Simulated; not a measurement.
# CFLiSi: results and run times by method

CFLiSi (SMILES F[C]1=[Si+][Li-]1) has 4 atoms, and is taken here as neutral and with spin multiplicity 3, which need not be its ground state. A run at the r²SCAN-D4/def2-SVP level (55 basis functions) took 1.8 s, on 2 threads of an Arm Neoverse V2. Every run below took under ten seconds.

Neighbour distances: Si–C 1.85 Å, Li–Si 2.48 Å, C–F 1.39 Å, Li–C 2.06 Å. Single points, run with an electronic-structure code. Settings: unrestricted. Each one ran with 2 threads of an Arm Neoverse V2.

| Method | Basis | Energy (hartree) | Wall time | Notes |
| --- | --- | --- | --- | --- |
| r²SCAN-D4 | def2-SVP (55 functions) | −434.51562 | 1.8 s | no search from other starts |
| HF | STO-3G (24 functions) | −428.25619 | 0.34 s |  |

No cost ratio is given, since the runs differ in settings.

The r²SCAN-D4/def2-SVP run was launched with `dft run input.yaml --threads 2 --pin off --max-ram 4350MiB --events-out events.jsonl --progress --plain --runs-dir runs`.

Times are wall-clock times, each measured once on a host shared with other jobs, which makes it rough. The times of the program are those of a development build of December 2026. Unless noted, its times include a search for a lower state from other starts. Results belong to these settings; their convergence is not shown here.
